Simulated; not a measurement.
# How long does CCSD(T) take for C2H6N2?

C2H6N2 (SMILES CNC=N) has 10 atoms, and is taken here as neutral and with spin multiplicity 1. A run at the CCSD(T)/def2-TZVPP level (208 basis functions) needed 80 s, on 2 threads of an Arm Neoverse V2.

Neighbour distances: C–N 1.27 to 1.44 Å, N–H 1.00 to 1.02 Å, C–H 1.09 to 1.10 Å. Single points, run with an electronic-structure code. Each one ran with 2 threads of an Arm Neoverse V2.

| Method | Basis | Energy (hartree) | Correlation energy (hartree) | HOMO–LUMO gap (eV) | Dipole (D) | Wall time | Notes |
| --- | --- | --- | --- | --- | --- | --- | --- |
| LDA | def2-TZVPP (208 functions) | −187.74914 | – | 5.44 | – | 1.1 s |  |
| BLYP-D4 | def2-TZVPP (208 functions) | −189.32853 | – | 5.44 | – | 1.9 s |  |
| B97M-V | def2-TZVPP (208 functions) | −189.36872 | – | 6.11 | – | 9.5 s |  |
| r²SCAN-D4 | def2-TZVPP (208 functions) | −189.27793 | – | 5.98 | 3.93 | 4.7 s | also forces |
| HSE06-D4 | def2-TZVPP (208 functions) | −189.15719 | – | 6.91 | – | 2.9 s |  |
| PBE0-D4 | def2-TZVPP (208 functions) | −189.16797 | – | 7.68 | – | 2.6 s |  |
| ωB97X-V | def2-TZVPP (208 functions) | −189.32716 | – | 11.90 | – | 7.5 s |  |
| PBE-QIDH | def2-TZVPP (208 functions) | −189.13320 | – | – | – | 4.7 s | 4 frozen orbitals |
| MP2 | def2-QZVPP (408 functions) | −188.99772 | −0.80295 | – | – | 21 s | 4 frozen orbitals |
| RPA@PBE | def2-TZVPP (208 functions) | −189.35915 | −1.21644 | – | – | 5.5 s | 4 frozen orbitals |
| CCSD(T) | def2-TZVPP (208 functions) | −188.99910 | −0.81357 | – | – | 80 s | 4 frozen orbitals |

On like hardware and at like settings, PBE-QIDH/def2-TZVPP took about 4.3 times as long as LDA/def2-TZVPP, RPA@PBE/def2-TZVPP about 5.0 times and CCSD(T)/def2-TZVPP about 73 times. No ratio to LDA/def2-TZVPP is drawn for r²SCAN-D4/def2-TZVPP or MP2/def2-QZVPP, since the runs differ in settings.

The CCSD(T)/def2-TZVPP run was launched with `dft run in.yaml --threads 2 --pin off --events-out ev --progress --plain --max-ram 4352MiB`.

Each time is the wall time of a single run on a host shared with other jobs, which makes it rough. The program was a development build of December 2026, and later builds may differ in speed. Unless noted, its times include a search for a lower state from other starts. The results hold for the settings shown, and need not be converged.
